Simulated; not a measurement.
# What HF and r²SCAN cost for GaGeO2F

GaGeO2F has 5 atoms, and is taken here as neutral and with spin multiplicity 1. A run at the r²SCAN-D4/def2-SVP level (106 basis functions) took 7.8 s, on 1 thread of an AMD EPYC (Zen 3). Every run below took under ten seconds.

Neighbour distances: Ge–F 1.82 Å, Ge–O 1.76 Å, Ga–O 1.63 to 1.75 Å. Single points, run with an electronic-structure code. Each run used 1 thread of an AMD EPYC (Zen 3).

| Method | Basis | Energy (hartree) | HOMO–LUMO gap (eV) | Wall time | Notes |
| --- | --- | --- | --- | --- | --- |
| r²SCAN-D4 | def2-SVP (106 functions) | −4251.37689 | 3.41 | 7.8 s | no search from other starts |
| HF | STO-3G (51 functions) | −4198.37660 | – | 1.9 s |  |

No cost ratio is given, since the runs differ in settings.

The r²SCAN-D4/def2-SVP run was launched with `dft run input.yaml --threads 1 --pin off --max-ram 2610MiB --events-out events.jsonl --progress --plain --runs-dir runs`.

Each time is the wall time of a single run on a shared host, where other jobs can slow it. The program was a development build of December 2026, and later builds may differ in speed. Unless noted, its times include a search for a lower state from other starts. Results belong to these settings; their convergence is not shown here.
